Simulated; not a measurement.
CH7NSSi at 2 levels of theory: results, times and hardware

CH7NSSi has 11 atoms, and is taken here with a charge of −1 and with spin multiplicity 2. A run at the ωB97X/def2-SVPD level (147 basis functions) finished in 93 s, on 4 threads of an Intel Xeon at 2.6 GHz. Every run below took under five minutes.

Neighbour distances include: Si–S 2.12 Å, C–S 1.83 Å, C–N 1.44 Å, Si–H 1.48 to 1.49 Å. Single points with forces, run with an electronic-structure code. Settings: unrestricted. Each run used 4 threads of an Intel Xeon at 2.6 GHz.

Method  Basis                      Energy (hartree)  Wall time
HF      cc-pVDZ (99 functions)     −782.73757        4.3 s
ωB97X   def2-SVPD (147 functions)  −784.38580        93 s

No ratio is drawn from the two times, since the runs differ in settings.

The ωB97X/def2-SVPD run was launched with:
    dft run in.yaml --threads 4 --pin off --events-out ev --progress --plain --max-ram 10444MiB

Times are wall-clock times, each measured once on a host shared with other jobs, which makes it rough. The times of the program are those of a development build of December 2026. Unless noted, its times include a search for a lower state from other starts. Results belong to these settings; their convergence is not shown here.
